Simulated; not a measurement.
# What PBE and PBE0 cost for C6H18Br2P2Pd

C6H18Br2P2Pd has 29 atoms, and is taken here as neutral and with spin multiplicity 3, which need not be its ground state. A run at the PBE0-D4/def2-SVP level (305 basis functions) took 48 s, on 6 threads of an Intel Xeon at 2.5 GHz, building on an earlier run. Every run below took under a minute.

Neighbour distances: Pd–Br 2.57 Å, Pd–P 2.37 Å, C–P 1.84 Å, C–H 1.11 Å. Single points, run with an electronic-structure code. Settings: def2-SVP (305 functions); unrestricted; no search from other starts; core potential; started from an earlier run. Each one ran with 6 threads of an Intel Xeon at 2.5 GHz.

| Method | Energy (hartree) | Wall time |
| --- | --- | --- |
| PBE-D4 | −6196.12805 | 20 s |
| r²SCAN-D4 | −6197.36047 | 42 s |
| PBE0-D4 | −6196.38528 | 48 s |

No ratio to PBE-D4 is drawn for r²SCAN-D4 or PBE0-D4, because of a start from an earlier run.

The PBE0-D4 run was launched with `dft run in.yaml --threads 6 --pin off --events-out ev --progress --plain --max-ram 7833MiB`.

Times are wall-clock times, each measured once on a host shared with other jobs, which makes it rough. The program was a development build of December 2026, and later builds may differ in speed. The results hold for the settings shown, and need not be converged.
